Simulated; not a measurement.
# Timings for C2H3CdN: PBE, PBE0 and more

C2H3CdN has 7 atoms, and is taken here as neutral and with spin multiplicity 3, which need not be its ground state. A run at the PBE0-D4/def2-TZVP level (151 basis functions) needed 24 s, on 4 threads of an Arm Neoverse V2. Every run below took under a minute.

Neighbour distances: Cd–C 2.08 to 2.10 Å, C–N 1.18 Å, C–H 1.11 Å. Single points, run with an electronic-structure code. Settings: def2-TZVP (151 functions); unrestricted; no search from other starts; core potential. Hardware for each run: 4 threads of an Arm Neoverse V2.

| Method | Energy (hartree) | Wall time | Notes |
| --- | --- | --- | --- |
| PBE-D4 | −300.20595 | 12 s | started from an earlier run |
| r²SCAN-D4 | −300.34260 | 30 s | started from an earlier run |
| PBE0-D4 | −300.19036 | 24 s |  |

No ratio to PBE-D4 is drawn for r²SCAN-D4 or PBE0-D4, because of different settings or a start from an earlier run.

The PBE0-D4 run was launched with `dft run in.yaml --threads 4 --pin off --events-out ev --progress --plain --max-ram 3916MiB`.

Each time is the wall time of a single run on a host shared with other jobs, which makes it rough. The program was a development build of December 2026, and later builds may differ in speed. The results hold for the settings shown, and need not be converged.
